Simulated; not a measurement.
# What HF and r²SCAN cost for AlSiHO2

AlSiHO2 has 5 atoms, and is taken here as neutral and with spin multiplicity 1. A run at the r²SCAN-D4/def2-SVP level (69 basis functions) took 2.0 s, on 1 thread of an Arm Neoverse V1. Every run below took under ten seconds.

Neighbour distances: Si–O 1.66 Å, Al–O 1.57 to 1.65 Å, Si–H 1.50 Å. Single points, computed with an electronic-structure code. Each run used 1 thread of an Arm Neoverse V1.
- r²SCAN-D4 (def2-SVP, 69 functions; no search from other starts): 2.0 s; energy −682.56774 hartree
- HF (STO-3G, 29 functions): 0.14 s; energy −672.80249 hartree

No cost ratio is given, since the runs differ in settings.

The r²SCAN-D4/def2-SVP run was launched with `dft run input.yaml --threads 1 --pin off --max-ram 2610MiB --events-out events.jsonl --progress --plain --runs-dir runs`.

Each time is the wall time of a single run on a shared host, where other jobs can slow it. The program was a development build of December 2026, and later builds may differ in speed. Unless noted, its times include a search for a lower state from other starts. Results belong to these settings; their convergence is not shown here.
